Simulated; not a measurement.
# BeH2O2 at 2 levels of theory: results, times and hardware

The system is a crystal of composition BeH2O2. A relaxation of the atoms at the r²SCAN level (20 atoms, 5×5×3 k mesh) finished in 2.2 min, on 1 thread of an Arm Neoverse V2. Every run below took under five minutes.

Starting cell: 20 atoms, space group P2_12_12_1, edges of 4.534, 4.625 and 7.038 Å, angles of 90°, 7.38 Å³ per atom. Relaxations of the atoms, computed with an electronic-structure code. Further output: populations and field gradients. Settings: a 5×5×3 k mesh; no spin polarisation.
- PBE (plane waves to 420 eV with PAW; also fields on a grid): 80 s on 1 thread of an Arm Neoverse V1; gap 5.73 eV
- r²SCAN (plane waves to 500 eV with PAW): 2.2 min on 1 thread of an Arm Neoverse V2; gap 6.13 eV

No cost ratio is given, since the runs differ in hardware and settings.

The r²SCAN run was launched with `dft run input.yaml --threads 1 --pin off --max-ram 3072MiB --backend cpu --events-out ev --progress --plain --runs-dir out`.

Each time is the wall time of a single run on a host shared with other jobs, which makes it rough. The program was a development build of December 2026, and later builds may differ in speed. Gaps are read on the k mesh, which can miss the band edges. Results belong to these settings; their convergence is not shown here.
